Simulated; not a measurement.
# AlN2H5F: results and run times by method

AlN2H5F (SMILES [F][AlH-]1[NH2+][NH2+]1) has 9 atoms, and is taken here with a charge of +1 and with spin multiplicity 1. A run at the CCSD(T)/def2-TZVP level (160 basis functions) took 22 s, on 2 threads of an Arm Neoverse V2. Every run below took under a minute.

Neighbour distances include: Al–F 1.65 Å, Al–N 2.02 Å, N–N 1.49 Å, Al–H 1.54 Å. Single points, run with an electronic-structure code. Each run used 2 threads of an Arm Neoverse V2.
- PBE0 (def2-TZVPD, 202 functions; also forces): 4.5 s; energy −454.36889 hartree, HOMO–LUMO gap 9.33 eV
- CCSD(T) (def2-TZVP, 160 functions; 8 frozen orbitals): 22 s; energy −453.90037 hartree, correlation energy −0.78890 hartree

No cost ratio is given, since the runs differ in settings.

Another geometry was used too. Neighbour distances include: Al–F 1.62 Å, Al–N 2.05 Å, N–N 1.45 Å, Al–H 1.48 Å. Single point, run with an electronic-structure code. Settings: def2-SVP (85 functions); no search from other starts. r²SCAN-D4 took 1.2 s on 2 threads of an Arm Neoverse V2. Result: energy −454.22743 hartree.

The CCSD(T)/def2-TZVP run was launched with `dft run input.yaml --threads 2 --pin off --max-ram 4350MiB --events-out events.jsonl --progress --plain --runs-dir runs`.

Times are wall-clock times, each measured once on a shared host, where other jobs can slow it. The program was a development build of December 2026, and later builds may differ in speed. Unless noted, its times include a search for a lower state from other starts. Results belong to these settings; their convergence is not shown here.
